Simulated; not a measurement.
# How long does CCSD(T) take for C6H8O?

C6H8O (SMILES C=C1CC1C(C)=O) has 15 atoms, and is taken here as neutral and with spin multiplicity 1. A run at the CCSD(T)/def2-SVP level (138 basis functions) needed 37 s, on 2 threads of an Arm Neoverse V2. Every run below took under a minute.

Neighbour distances: C–O 1.21 Å, C–C 1.33 to 1.54 Å, C–H 1.09 to 1.10 Å. Single points, computed with an electronic-structure code. Each run used 2 threads of an Arm Neoverse V2.
- PBE0 (def2-SVPD, 207 functions; also forces): 8.1 s; energy −308.04194 hartree, HOMO–LUMO gap 6.58 eV, dipole 2.87 D
- MP2 (def2-TZVPP, 329 functions; 7 frozen orbitals): 12 s; energy −307.97943 hartree, correlation energy −1.20474 hartree
- CCSD(T) (def2-SVP, 138 functions; 7 frozen orbitals): 37 s; energy −307.51232 hartree, correlation energy −1.08109 hartree

No ratio to PBE0/def2-SVPD is drawn for MP2/def2-TZVPP or CCSD(T)/def2-SVP, since the runs differ in settings.

Another geometry was used too. Neighbour distances: C–O 1.21 Å, C–C 1.31 to 1.53 Å, C–H 1.08 to 1.09 Å. Single point, run with an electronic-structure code. Settings: def2-SVP (138 functions); no search from other starts. r²SCAN-D4 took 2.7 s on 2 threads of an Arm Neoverse V2. Result: energy −308.20213 hartree, HOMO–LUMO gap 4.60 eV.

The CCSD(T)/def2-SVP run was launched with `dft run input.yaml --threads 2 --pin off --max-ram 5220MiB --events-out events.jsonl --progress --plain --runs-dir runs`.

Times are wall-clock times, each measured once on a host shared with other jobs, which makes it rough. The program was a development build of December 2026, and later builds may differ in speed. Unless noted, its times include a search for a lower state from other starts. The results hold for the settings shown, and need not be converged.
